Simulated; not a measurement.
# What HF and r²SCAN cost for C3H6Al2

C3H6Al2 has 11 atoms, and is taken here as neutral and with spin multiplicity 1. A run at the r²SCAN-D4/def2-SVP level (108 basis functions) took 2.5 s, on 2 threads of an Arm Neoverse V2.

Neighbour distances include: Al–Al 2.55 Å, Al–C 2.17 to 2.19 Å, C–C 1.25 to 1.37 Å, Al–H 1.58 to 1.59 Å. Single points, computed with an electronic-structure code. Each run used 2 threads of an Arm Neoverse V2.

| Method | Basis | Energy (hartree) | Wall time | Notes |
| --- | --- | --- | --- | --- |
| r²SCAN-D4 | def2-SVP (108 functions) | −602.32339 | 2.5 s | no search from other starts |
| HF | STO-3G (39 functions) | −593.60261 | 0.18 s |  |

No cost ratio is given, since the runs differ in settings.

The r²SCAN-D4/def2-SVP run was launched with `dft run input.yaml --threads 2 --pin off --max-ram 4350MiB --events-out events.jsonl --progress --plain --runs-dir runs`.

Times are wall-clock times, each measured once on a host shared with other jobs, which makes it rough. The program was a development build of December 2026, and later builds may differ in speed. Unless noted, its times include a search for a lower state from other starts. Results belong to these settings; their convergence is not shown here.
